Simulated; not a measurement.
Timings for CH3ClFSi: r²SCAN, CCSD(T) and more

CH3ClFSi (SMILES [CH2][SiH](F)Cl) has 7 atoms, and is taken here as neutral and with spin multiplicity 2. A run at the CCSD(T)/def2-SVP level (79 basis functions) took 13 s, on 1 thread of an Intel Xeon Platinum 8488C (Sapphire Rapids). Every run below took under a minute.

Neighbour distances include: Si–Cl 2.07 Å, Si–F 1.62 Å, Si–C 1.83 Å, Si–H 1.48 Å. Single points, run with an electronic-structure code. Settings: unrestricted. Each run used 1 thread of an Intel Xeon Platinum 8488C (Sapphire Rapids).

Method   Basis                       Energy (hartree)  Correlation energy (hartree)  Dipole (D)  Wall time  Notes
PBE0     def2-TZVPD (193 functions)  −889.17800        –                             2.21        15 s       also forces
MP2      def2-TZVPP (188 functions)  −888.35755        −0.69580                      –           6.9 s      12 frozen orbitals
CCSD(T)  def2-SVP (79 functions)     −887.79346        −0.57408                      –           13 s       12 frozen orbitals

No ratio to PBE0/def2-TZVPD is drawn for MP2/def2-TZVPP or CCSD(T)/def2-SVP, since the runs differ in settings.

Another geometry was used too. Neighbour distances include: Si–Cl 2.01 Å, Si–F 1.61 Å, Si–C 1.84 Å, Si–H 1.45 Å. Single point, run with an electronic-structure code. Settings: def2-SVP (79 functions); unrestricted; no search from other starts. r²SCAN-D4 took 2.8 s on 1 thread of an Intel Xeon Platinum 8488C (Sapphire Rapids). Result: energy −889.03712 hartree.

The CCSD(T)/def2-SVP run was launched with:
    dft run input.yaml --threads 1 --pin off --max-ram 2610MiB --events-out events.jsonl --progress --plain --runs-dir runs

Times are wall-clock times, each measured once on a shared host, where other jobs can slow it. The times of the program are those of a development build of December 2026. Unless noted, its times include a search for a lower state from other starts. The results hold for the settings shown, and need not be converged.
